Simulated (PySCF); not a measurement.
How long does PBE0 take for C3H12FPSi3?

C3H12FPSi3 (SMILES C[SiH]1P[SiH2]CC1[SiH2]F) has 20 atoms, and is taken here as neutral and with spin multiplicity 1. An NMR calculation at the PBE0/pcSseg-1 level (224 basis functions) needed 1.8 min in PySCF, on 1 thread of an Arm Neoverse N1. Every run below took under five minutes.

Neighbour distances include: Si–P 2.24 to 2.25 Å, Si–F 1.61 Å, Si–C 1.89 to 1.92 Å, C–C 1.53 Å. NMR calculation with field gradients and fields on a grid, computed with PySCF 2.14.0 (with in-house routines). Settings: pcSseg-1 (224 functions); density fitting. PBE0 took 1.8 min on 1 thread of an Arm Neoverse N1. Result: mean C shielding 177.5 ppm, mean H shielding 29.36 ppm, HOMO–LUMO gap 6.87 eV.

Another geometry was used too. Neighbour distances include: Si–P 2.24 to 2.26 Å, Si–F 1.61 Å, Si–C 1.89 to 1.93 Å, C–C 1.53 Å. NMR calculation, run with PySCF 2.14.0 (with in-house routines). Settings: pcSseg-1 (224 functions); density fitting; continuum solvent, acetonitrile. ωB97X-D took 89 s on 1 thread of an Intel Xeon Platinum 8488C (Sapphire Rapids). Result: mean C shielding 180.5 ppm, mean H shielding 29.51 ppm, HOMO–LUMO gap 10.55 eV.

Times are wall-clock times, each measured once on a shared host, where other jobs can slow it. Results belong to these settings; their convergence is not shown here.
